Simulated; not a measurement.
# What PBEsol and HSE06 cost for Ca32Se31

The system is a supercell of composition Ca32Se31 with a charge of +2 per cell. A run at the HSE06 level (63 atoms, 1×1×1 shifted k mesh) finished in 62 s, on one NVIDIA GB300 GPU and 8 threads of an Arm Neoverse V2. Every run below took under five minutes.

Cell: 63 atoms, edges of 11.737 Å, angles of 90°, 25.66 Å³ per atom. Single point with forces, populations and analysis of states, run with an electronic-structure code. Settings: plane waves to 420 eV with PAW; a 1×1×1 shifted k mesh; no spin polarisation; symmetry off. HSE06 took 62 s on one NVIDIA GB300 GPU and 8 threads of an Arm Neoverse V2. Result: gap 2.60 eV, largest force 0.041 eV/Å.

Starting cell: 63 atoms, edges of 11.737 Å, angles of 90°, 25.66 Å³ per atom. Its atoms' positions may differ from those above. Relaxation of the atoms, run with an electronic-structure code. Further output: populations. Settings: plane waves to 420 eV with PAW; a 1×1×1 shifted k mesh; no spin polarisation; symmetry off. PBEsol took 7.9 s on one NVIDIA GB300 GPU and 8 threads of an Arm Neoverse V2. Result: gap 1.78 eV.

The HSE06 run was launched with `dft run in.yaml --threads 8 --pin off --max-ram 118750MiB --runs-dir r --events-out ev --progress --plain --backend cuda --devices 0,`.

Each time is the wall time of a single run on a shared host, where other jobs can slow it. Other jobs may have used the GPU too. The times of the program are those of a development build of December 2026. Gaps lie between the cell's highest filled and lowest empty level on the k mesh. Results belong to these settings; their convergence is not shown here.
